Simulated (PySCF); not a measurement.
Timings for C5H8N2S: ωB97X-D and PBE0

C5H8N2S (SMILES CCc1nsnc1C) has 16 atoms, and is taken here as neutral and with spin multiplicity 1. An NMR calculation at the PBE0/pcSseg-1 level (183 basis functions) finished in 66 s in PySCF, on 1 thread of an AMD EPYC.

Neighbour distances: N–S 1.62 Å, C–N 1.32 Å, C–C 1.43 to 1.53 Å, C–H 1.09 Å. NMR calculation, run with PySCF 2.14.0 (with in-house routines). Settings: pcSseg-1 (183 functions); density fitting. PBE0 took 66 s on 1 thread of an AMD EPYC. Result: mean C shielding 109.3 ppm, mean H shielding 29.27 ppm, HOMO–LUMO gap 6.27 eV.

Another geometry was used too. Neighbour distances: N–S 1.62 Å, C–N 1.31 Å, C–C 1.43 to 1.53 Å, C–H 1.09 Å. NMR calculation, computed with PySCF 2.14.0 (with in-house routines). Settings: 6-31++G** (196 functions); density fitting. ωB97X-D took 33 s on 1 thread of an Arm Neoverse V2. Result: mean C shielding 124.5 ppm, mean H shielding 29.67 ppm, HOMO–LUMO gap 9.66 eV.

Each time is the wall time of a single run on a host shared with other jobs, which makes it rough. The results hold for the settings shown, and need not be converged.
